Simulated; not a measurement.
As4Se3 at 3 levels of theory: results, times and hardware

As4Se3 has 7 atoms, and is taken here as neutral and with spin multiplicity 1. A run at the PBE0-D4/def2-TZVP level (336 basis functions) finished in 30 s, on 4 threads of an Arm Neoverse V1. Every run below took under a minute.

Neighbour distances: As–Se 2.38 to 2.43 Å, As–As 2.46 to 2.69 Å. Single points, computed with an electronic-structure code. Settings: def2-TZVP (336 functions); no search from other starts. Each one ran with 4 threads of an Arm Neoverse V1.

Method      Energy (hartree)  HOMO–LUMO gap (eV)  Wall time  Notes
PBE-D4      −16145.99414      1.49                11 s       started from an earlier run
PBE0-D4     −16146.45185      3.16                30 s
r²SCAN0-D4  −16148.21427      3.32                47 s       started from an earlier run

No ratio to PBE-D4 is drawn for PBE0-D4 or r²SCAN0-D4, because of different settings or a start from an earlier run.

The PBE0-D4 run was launched with:
    dft run in.yaml --threads 4 --pin off --events-out ev --progress --plain --max-ram 6963MiB

Each time is the wall time of a single run on a shared host, where other jobs can slow it. The program was a development build of December 2026, and later builds may differ in speed. Results belong to these settings; their convergence is not shown here.
